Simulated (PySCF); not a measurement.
# C6H16O2Si: results and run times by method

C6H16O2Si (SMILES CC[Si](CC)(OC)OC) has 25 atoms, and is taken here as neutral and with spin multiplicity 1. An NMR calculation at the PBE0/pcSseg-1 level (240 basis functions) took 29 s in PySCF, on 2 threads of an Intel Xeon 6975P-C (Granite Rapids). Every run below took under a minute.

Neighbour distances include: Si–O 1.67 Å, Si–C 1.87 Å, C–O 1.40 Å, C–C 1.53 Å. NMR calculations, run with PySCF 2.14.0 (with in-house routines). Settings: pcSseg-1 (240 functions); density fitting. Hardware for each run: 2 threads of an Intel Xeon 6975P-C (Granite Rapids).
- KT2: 29 s; mean C shielding 159.9 ppm, mean H shielding 29.27 ppm, HOMO–LUMO gap 6.46 eV
- PBE0 (also field gradients and fields on a grid): 29 s; mean C shielding 162.3 ppm, mean H shielding 29.45 ppm, HOMO–LUMO gap 8.77 eV

No cost ratio is given, since the runs differ in settings.

Times are wall-clock times, each measured once on a shared host, where other jobs can slow it. The results hold for the settings shown, and need not be converged.
